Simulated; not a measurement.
C3H5AlF2 at 2 levels of theory: results, times and hardware

C3H5AlF2 (SMILES C[C][CH+][AlH-]([F])[F]) has 11 atoms, and is taken here as neutral and with spin multiplicity 1. A run at the r²SCAN-D4/def2-SVP level (113 basis functions) needed 2.3 s, on 2 threads of an Arm Neoverse V2.

Neighbour distances include: Al–F 1.65 to 1.66 Å, Al–C 2.38 Å, C–C 1.21 to 1.44 Å, Al–H 1.51 Å. Single points, computed with an electronic-structure code. Each one ran with 2 threads of an Arm Neoverse V2.

Method     Basis                     Energy (hartree)  Wall time  Notes
r²SCAN-D4  def2-SVP (113 functions)  −559.02116        2.3 s      no search from other starts
HF         STO-3G (39 functions)     −550.19047        0.16 s

No ratio is drawn from the two times, since the runs differ in settings.

The r²SCAN-D4/def2-SVP run was launched with:
    dft run input.yaml --threads 2 --pin off --max-ram 4350MiB --events-out events.jsonl --progress --plain --runs-dir runs

Times are wall-clock times, each measured once on a shared host, where other jobs can slow it. The program was a development build of December 2026, and later builds may differ in speed. Unless noted, its times include a search for a lower state from other starts. The results hold for the settings shown, and need not be converged.
